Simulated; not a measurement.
# The cost of calculations on Mg16Se3S13

The system is a periodic cell of composition Mg16Se3S13. A run at the HSE06 level (64 atoms, 1×1×1 shifted k mesh) needed 27 s, on one NVIDIA GB300 GPU and 8 threads of an Arm Neoverse V2. Every run below took under a minute.

Cell: 64 atoms, space group Pm, edges of 10.469 Å, angles of 90°, 17.93 Å³ per atom. Single point with forces, populations and analysis of states, computed with an electronic-structure code. Settings: plane waves to 420 eV with PAW; a 1×1×1 shifted k mesh; no spin polarisation; symmetry off. HSE06 took 27 s on one NVIDIA GB300 GPU and 8 threads of an Arm Neoverse V2. Result: gap 4.24 eV, largest force 0.027 eV/Å.

Starting cell: 64 atoms, space group P1, edges of 10.466 Å, angles of 90°, 17.91 Å³ per atom. Relaxation of the atoms and part of the cell, run with an electronic-structure code. Further output: populations. Settings: plane waves to 420 eV with PAW; a 1×1×1 shifted k mesh; no spin polarisation; symmetry off. PBEsol took 7.6 s on one NVIDIA GB300 GPU and 8 threads of an Arm Neoverse V2. Result: relaxed volume 17.93 Å³/atom, gap 3.15 eV.

The HSE06 run was launched with `dft run in.yaml --threads 8 --pin off --max-ram 118750MiB --runs-dir r --events-out ev --progress --plain --backend cuda --devices 0,`.

Times are wall-clock times, each measured once on a shared host, where other jobs can slow it. Other jobs may have used the GPU too. The times of the program are those of a development build of December 2026. Gaps are read on the k mesh, which can miss the band edges. The results hold for the settings shown, and need not be converged.
